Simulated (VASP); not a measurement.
# The cost of calculations on ZrTi2

The system is a crystal of composition ZrTi2. A run at the r²SCAN level (3 atoms, 18×18×24 k mesh) finished in 32 min in VASP, with 1 MPI rank on an AMD EPYC (Zen 5).

Cell: 3 atoms, space group P6/mmm, edges of 4.724, 4.724 and 3.003 Å, angles of 90°, 90° and 120°, 19.35 Å³ per atom. Single points with forces and stress, computed with VASP 6.6.1. Settings: plane waves to 520 eV with PAW (Ti_sv, Zr_sv); no spin polarisation.
- PBE (6×6×6 mesh; also fields on a grid): 40 s with 1 MPI rank on an AMD EPYC 9R14 (Zen 4); no gap, pressure 0.2 GPa
- r²SCAN (18×18×24 mesh): 32 min with 1 MPI rank on an AMD EPYC (Zen 5); no gap, pressure 0.1 GPa

No ratio is drawn from the two times, since the runs differ in hardware and settings. The time of r²SCAN includes a first step with PBE, which took 6.8 min.

Each step of the r²SCAN run was launched with `mpirun -np 1 vasp_std > vasp.out`.

Each time is the wall time of a single run on a host shared with other jobs, which makes it rough. Results belong to these settings; their convergence is not shown here.
